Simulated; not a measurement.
# What PBE and CCSD(T) cost for GaSiH6F

GaSiH6F has 9 atoms, and is taken here as neutral and with spin multiplicity 1. A run at the CCSD(T)/def2-TZVPP level (205 basis functions) finished in 49 s, on 4 threads of an Intel Xeon at 2.7 GHz. Every run below took under a minute.

Neighbour distances: Ga–Si 2.43 Å, Ga–H 1.57 Å, Si–H 1.49 to 1.52 Å, F–H 0.94 Å. No bond of normal length joins GaSiH5 and HF, which come within 1.73 Å. The geometry need not be a minimum. Single points, run with an electronic-structure code. Each run used 4 threads of an Intel Xeon at 2.7 GHz.

| Method | Basis | Energy (hartree) | Correlation energy (hartree) | HOMO–LUMO gap (eV) | Wall time | Notes |
| --- | --- | --- | --- | --- | --- | --- |
| LDA | def2-TZVPP (205 functions) | −2312.94721 | – | – | 1.4 s |  |
| PBE-D4 | def2-TZVPP (205 functions) | −2317.28733 | – | – | 1.8 s |  |
| B97M-V | def2-TZVPP (205 functions) | −2317.35703 | – | – | 4.9 s |  |
| r²SCAN-D4 | def2-TZVPP (205 functions) | −2317.75188 | – | – | 3.0 s |  |
| HF | STO-3G (38 functions) | −2287.96253 | – | – | 0.25 s |  |
| B3LYP-D4 | def2-TZVPP (205 functions) | −2317.92379 | – | – | 2.2 s |  |
| PBE0-D4 | def2-TZVPP (205 functions) | −2317.36019 | – | 6.33 | 2.3 s |  |
| ωB97M-V | def2-TZVPP (205 functions) | −2317.65853 | – | – | 7.0 s |  |
| PBE-QIDH | def2-TZVPP (205 functions) | −2316.92239 | – | – | 4.3 s | 15 frozen orbitals |
| MP2 | def2-QZVPP (396 functions) | −2316.12697 | −0.92796 | – | 18 s | 15 frozen orbitals |
| RPA@PBE | def2-TZVPP (205 functions) | −2316.16308 | −1.08039 | – | 3.8 s | 15 frozen orbitals |
| CCSD(T) | def2-TZVPP (205 functions) | −2315.84545 | −0.70064 | – | 49 s | 15 frozen orbitals |

On like hardware and at like settings, PBE-QIDH/def2-TZVPP took about 2.4 times as long as PBE-D4/def2-TZVPP, RPA@PBE/def2-TZVPP about 2.1 times and CCSD(T)/def2-TZVPP about 27 times. No ratio to PBE-D4/def2-TZVPP is drawn for MP2/def2-QZVPP, since the runs differ in settings.

The CCSD(T)/def2-TZVPP run was launched with `dft run in.yaml --threads 4 --pin off --events-out ev --progress --plain --max-ram 9574MiB`.

Times are wall-clock times, each measured once on a shared host, where other jobs can slow it. The times of the program are those of a development build of December 2026. Unless noted, its times include a search for a lower state from other starts. Results belong to these settings; their convergence is not shown here.
